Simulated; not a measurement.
# The cost of calculations on AlSiHClF2

AlSiHClF2 (SMILES [F][AlH-]([F])[Si]Cl) has 6 atoms, and is taken here with a charge of −1 and with spin multiplicity 1. A run at the r²SCAN-D4/def2-SVPD level (129 basis functions) took 2.0 s, on 2 threads of an Intel Xeon Platinum 8375C (Ice Lake). Every run below took under ten seconds.

Neighbour distances: Si–Cl 2.24 Å, Al–Si 2.42 Å, Al–F 1.70 Å, Al–H 1.59 Å. Single points, computed with an electronic-structure code. Each one ran with 2 threads of an Intel Xeon Platinum 8375C (Ice Lake).

| Method | Basis | Energy (hartree) | HOMO–LUMO gap (eV) | Wall time | Notes |
| --- | --- | --- | --- | --- | --- |
| r²SCAN-D4 | def2-SVPD (129 functions) | −1192.00576 | 0.52 | 2.0 s | no search from other starts |
| HF | STO-3G (38 functions) | −1175.80324 | – | 0.24 s |  |

No cost ratio is given, since the runs differ in settings.

The r²SCAN-D4/def2-SVPD run was launched with `dft run input.yaml --threads 2 --pin off --max-ram 4350MiB --events-out events.jsonl --progress --plain --runs-dir runs`.

Each time is the wall time of a single run on a host shared with other jobs, which makes it rough. The program was a development build of December 2026, and later builds may differ in speed. Unless noted, its times include a search for a lower state from other starts. Results belong to these settings; their convergence is not shown here.
